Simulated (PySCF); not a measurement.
# How long does PBE0 take for C6H9N2O?

C6H9N2O (SMILES COC[n+]1ccncc1) has 18 atoms, and is taken here with a charge of +1 and with spin multiplicity 1. An NMR calculation at the PBE0/pcSseg-1 level (198 basis functions) took 26 s in PySCF, on 1 thread of an Intel Xeon 6975P-C (Granite Rapids). Every run below took under a minute.

Neighbour distances: C–O 1.38 to 1.42 Å, C–N 1.32 to 1.46 Å, C–C 1.39 Å, C–H 1.08 to 1.11 Å. NMR calculations with field gradients, run with PySCF 2.14.0 (with in-house routines). Settings: density fitting. Each run used 1 thread of an Intel Xeon 6975P-C (Granite Rapids).

| Method | Basis | Mean C shielding (ppm) | Mean H shielding (ppm) | HOMO–LUMO gap (eV) | Wall time | Notes |
| --- | --- | --- | --- | --- | --- | --- |
| B97-D | cc-pVDZ (171 functions) | 80.6 | 25.11 | 2.68 | 34 s | also a triplet excitation |
| PBE0 | pcSseg-1 (198 functions) | 63.6 | 24.75 | 5.05 | 26 s |  |

No cost ratio is given, since the runs differ in settings.

Times are wall-clock times, each measured once on a shared host, where other jobs can slow it. The results hold for the settings shown, and need not be converged.
